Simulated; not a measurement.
Timings for CH3NNaSe: r²SCAN, CCSD(T) and more

CH3NNaSe has 7 atoms, and is taken here with a charge of −1 and with spin multiplicity 1. A run at the CCSD(T)/def2-SVPD level (123 basis functions) took 30 s, on 2 threads of an Arm Neoverse V1.

Neighbour distances include: Na–Se 3.03 Å, C–Se 1.86 Å, Na–N 2.40 Å, Na–C 2.99 Å. Single points, computed with an electronic-structure code. Each one ran with 2 threads of an Arm Neoverse V1.

Method   Basis                        Energy (hartree)  Correlation energy (hartree)  HOMO–LUMO gap (eV)  Wall time  Notes
PBE0     def2-TZVPD (193 functions)   −2658.09663       –                             3.40                8.7 s      also forces
MP2      def2-TZVPPD (217 functions)  −2656.66622       −0.84134                      –                   6.6 s      12 frozen orbitals
CCSD(T)  def2-SVPD (123 functions)    −2656.00234       −0.63437                      –                   30 s       12 frozen orbitals

No ratio to PBE0/def2-TZVPD is drawn for MP2/def2-TZVPPD or CCSD(T)/def2-SVPD, since the runs differ in settings.

Another geometry was used too. Neighbour distances include: Na–Se 3.07 Å, C–Se 1.86 Å, Na–N 2.64 Å, Na–C 2.66 Å. Single point, computed with an electronic-structure code. Settings: def2-SVPD (123 functions); no search from other starts. r²SCAN-D4 took 2.5 s on 2 threads of an Arm Neoverse V1. Result: energy −2658.03177 hartree.

The CCSD(T)/def2-SVPD run was launched with:
    dft run input.yaml --threads 2 --pin off --max-ram 4350MiB --events-out events.jsonl --progress --plain --runs-dir runs

Times are wall-clock times, each measured once on a host shared with other jobs, which makes it rough. The program was a development build of December 2026, and later builds may differ in speed. Unless noted, its times include a search for a lower state from other starts. The results hold for the settings shown, and need not be converged.
